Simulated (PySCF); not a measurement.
# Timings for C7H8BCl: HCTH407 and PBE0

C7H8BCl (SMILES ClCC1=CC=CBC=C1) has 17 atoms, and is taken here as neutral and with spin multiplicity 1. A TDDFT calculation at the PBE0/def2-SVPD level (251 basis functions) needed 38 s in PySCF, on 1 thread of an Arm Neoverse V2.

Neighbour distances include: C–Cl 1.80 Å, C–C 1.36 to 1.50 Å, B–C 1.52 to 1.53 Å, C–H 1.09 Å. TDDFT calculations with polarisability, run with PySCF 2.14.0 (with in-house routines). Settings: density fitting. Each one ran with 1 thread of an Arm Neoverse V2.

| Method | Basis | Lowest singlet excitation (eV) | HOMO–LUMO gap (eV) | Wall time | Notes |
| --- | --- | --- | --- | --- | --- |
| HCTH407 | pcSseg-0 (101 functions) | 4.31 | 3.51 | 8.8 s | 3 singlets; continuum solvent, acetone |
| PBE0 | def2-SVPD (251 functions) | 4.52 | 5.03 | 38 s | 6 singlets and 2 triplets |

No cost ratio is given, since the runs differ in settings.

Each time is the wall time of a single run on a host shared with other jobs, which makes it rough. The results hold for the settings shown, and need not be converged.
